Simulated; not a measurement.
# Timings for CoF2: PBE, CCSD(T) and more

CoF2 has 3 atoms, and is taken here with a charge of +1 and with spin multiplicity 1. A run at the CCSD(T)/def2-TZVPP level (126 basis functions) finished in 33 s, on 4 threads of an Arm Neoverse V2, building on an earlier run. Every run below took under a minute.

Neighbour distances: Co–F 1.72 Å. Single points, run with an electronic-structure code. Each run used 4 threads of an Arm Neoverse V2.
- PBE-D4 (def2-TZVP, 107 functions; no search from other starts; started from an earlier run): 2.6 s; energy −1581.71736 hartree
- r²SCAN-D4 (def2-TZVP, 107 functions; no search from other starts; started from an earlier run): 3.4 s; energy −1582.01878 hartree, HOMO–LUMO gap 0.39 eV
- PBE0-D4 (def2-TZVP, 107 functions): 6.5 s; energy −1581.66707 hartree, HOMO–LUMO gap 3.49 eV
- CCSD(T) (def2-TZVPP, 126 functions; 7 frozen orbitals; no search from other starts; started from an earlier run): 33 s; energy −1581.06553 hartree, correlation energy −1.21322 hartree

No ratio to PBE-D4/def2-TZVP is drawn for r²SCAN-D4/def2-TZVP, PBE0-D4/def2-TZVP or CCSD(T)/def2-TZVPP, because of different settings or a start from an earlier run. The T1 diagnostic reaches 0.085, so coupled cluster is less dependable here than usual.

The CCSD(T)/def2-TZVPP run was launched with `dft run in.yaml --threads 4 --pin off --events-out ev --progress --plain --max-ram 3916MiB`.

Each time is the wall time of a single run on a shared host, where other jobs can slow it. The times of the program are those of a development build of December 2026. Unless noted, its times include a search for a lower state from other starts. The results hold for the settings shown, and need not be converged.
